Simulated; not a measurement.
Timings for CsYZnTe3: PBE and r²SCAN

The system is a crystal of composition CsYZnTe3. A run at the r²SCAN level (6 atoms, 6×8×4 k mesh) took 96 s, on 1 thread of an Intel Xeon at 2.7 GHz. Every run below took under ten minutes.

Starting cell: 6 atoms, space group P2/m, edges of 6.349, 4.319 and 8.096 Å, angles of 90°, 92.3° and 90°, 36.97 Å³ per atom. Relaxation of cell and atoms, run with an electronic-structure code. Further output: fields on a grid. Settings: plane waves to 420 eV with PAW; a 6×8×4 k mesh; no spin polarisation. PBE took 5.8 min on 1 thread of an Intel Xeon at 2.7 GHz. Result: relaxed volume 37.06 Å³/atom, no gap.

Another cell: 6 atoms, space group Pmmm, edges of 6.403, 4.149 and 8.371 Å, angles of 90°, 37.06 Å³ per atom. Single point with forces and stress, run with an electronic-structure code. Settings: plane waves to 500 eV with PAW; a 6×8×4 k mesh; no spin polarisation. r²SCAN took 96 s on 1 thread of an Intel Xeon at 2.7 GHz. Result: no gap, pressure −0.6 GPa, largest force 0.112 eV/Å.

The r²SCAN run was launched with:
    dft run input.yaml --threads 1 --pin off --max-ram 2560MiB --backend cpu --events-out ev --progress --plain --runs-dir out

Times are wall-clock times, each measured once on a host shared with other jobs, which makes it rough. The program was a development build of December 2026, and later builds may differ in speed. The results hold for the settings shown, and need not be converged.
